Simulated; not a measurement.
# Mn2Cu: results and run times by method

Mn2Cu has 3 atoms, and is taken here with a charge of −1 and with spin multiplicity 9, which need not be its ground state. A run at the RPA@PBE/def2-TZVPD level (144 basis functions) took 5.5 s, on 4 threads of an Arm Neoverse V2, building on an earlier run.

Neighbour distances: Mn–Cu 2.42 to 2.43 Å, Mn–Mn 2.77 Å. Single points, run with an electronic-structure code. Settings: def2-TZVPD (144 functions); unrestricted; no search from other starts; started from an earlier run. Hardware for each run: 4 threads of an Arm Neoverse V2.

| Method | Energy (hartree) | Correlation energy (hartree) | Wall time | Notes |
| --- | --- | --- | --- | --- |
| BLYP-D4 | −3942.74750 | – | 9.0 s |  |
| PBE-D4 | −3941.83359 | – | 6.5 s |  |
| r²SCAN-D4 | −3942.48609 | – | 24 s |  |
| HF | −3938.59005 | – | 4.4 s |  |
| CAM-B3LYP-D4 | −3942.73496 | – | 11 s |  |
| PBE0-D4 | −3941.85496 | – | 12 s |  |
| ωB97M-V | −3942.28393 | – | 28 s |  |
| MP2 | −3939.74416 | −1.15411 | 4.2 s | 19 frozen orbitals |
| RPA@PBE | −3940.12681 | −1.83631 | 5.5 s | 19 frozen orbitals |

No ratio to PBE-D4 is drawn for the higher levels, because of a start from an earlier run. The highest filled level lies above zero in at least one run, where the extra charge is then held only by the finite basis. ⟨S²⟩ of the unrestricted determinant reaches 22.58, against 20.00 for a pure spin state.

The RPA@PBE run was launched with `dft run in.yaml --threads 4 --pin off --events-out ev --progress --plain --max-ram 3916MiB`.

Times are wall-clock times, each measured once on a shared host, where other jobs can slow it. The times of the program are those of a development build of December 2026. Results belong to these settings; their convergence is not shown here.
